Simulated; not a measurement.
# CClP: results and run times by method

CClP has 3 atoms, and is taken here with a charge of +1 and with spin multiplicity 2. A run at the CCSDT(Q)/cc-pVDZ level (50 basis functions) needed 53 s, on 1 thread of an Arm Neoverse V2. Every run below took under a minute.

Neighbour distances: C–Cl 1.63 Å, C–P 1.54 Å. Single points, computed with an electronic-structure code. Settings: cc-pVDZ (50 functions); unrestricted. Each one ran with 1 thread of an Arm Neoverse V2.

| Method | Energy (hartree) | Correlation energy (hartree) | Wall time | Notes |
| --- | --- | --- | --- | --- |
| PBE | −838.85073 | – | 1.6 s |  |
| revPBE | −839.08876 | – | 1.6 s |  |
| r²SCAN | −839.15644 | – | 4.5 s |  |
| HF | −837.70893 | – | 1.7 s |  |
| B3LYP | −839.26686 | – | 2.3 s |  |
| PBE0 | −838.90648 | – | 1.9 s |  |
| ωB97M-V | −839.18556 | – | 8.0 s |  |
| B2PLYP | −838.92530 | – | 3.0 s | 11 frozen orbitals |
| RPA@PBE | −838.25028 | −0.57230 | 2.8 s | 11 frozen orbitals |
| CCSD(T) | −838.09849 | −0.38972 | 11 s | 11 frozen orbitals |
| CCSDT(Q) | −838.10152 | −0.39274 | 53 s | 11 frozen orbitals |

No ratio to PBE is drawn for the higher levels, because of searches for a lower state. CCSDT(Q) lies 3.03 millihartree below CCSD(T).

The CCSDT(Q) run was launched with `dft run in.yaml --threads 1 --pin off --events-out ev --progress --plain --max-ram 2393MiB`.

Each time is the wall time of a single run on a host shared with other jobs, which makes it rough. The program was a development build of December 2026, and later builds may differ in speed. Unless noted, its times include a search for a lower state from other starts. Results belong to these settings; their convergence is not shown here.
